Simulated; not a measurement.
# C2H3PSn: results and run times by method

C2H3PSn has 7 atoms, and is taken here as neutral and with spin multiplicity 1. A run at the r²SCAN-D4/def2-SVP level (87 basis functions) finished in 2.4 s, on 1 thread of an Arm Neoverse V2. Every run below took under ten seconds.

Neighbour distances include: Sn–P 2.63 Å, Sn–C 2.52 to 2.62 Å, C–P 1.75 Å, C–C 1.23 Å. Single points, computed with an electronic-structure code. Each one ran with 1 thread of an Arm Neoverse V2.
- r²SCAN-D4 (def2-SVP, 87 functions; no search from other starts; core potential): 2.4 s; energy −633.42977 hartree
- HF (STO-3G, 49 functions): 0.56 s; energy −6376.63701 hartree

No cost ratio is given, since the runs differ in settings.

The r²SCAN-D4/def2-SVP run was launched with `dft run input.yaml --threads 1 --pin off --max-ram 2610MiB --events-out events.jsonl --progress --plain --runs-dir runs`.

Times are wall-clock times, each measured once on a host shared with other jobs, which makes it rough. The program was a development build of December 2026, and later builds may differ in speed. Unless noted, its times include a search for a lower state from other starts. The results hold for the settings shown, and need not be converged.
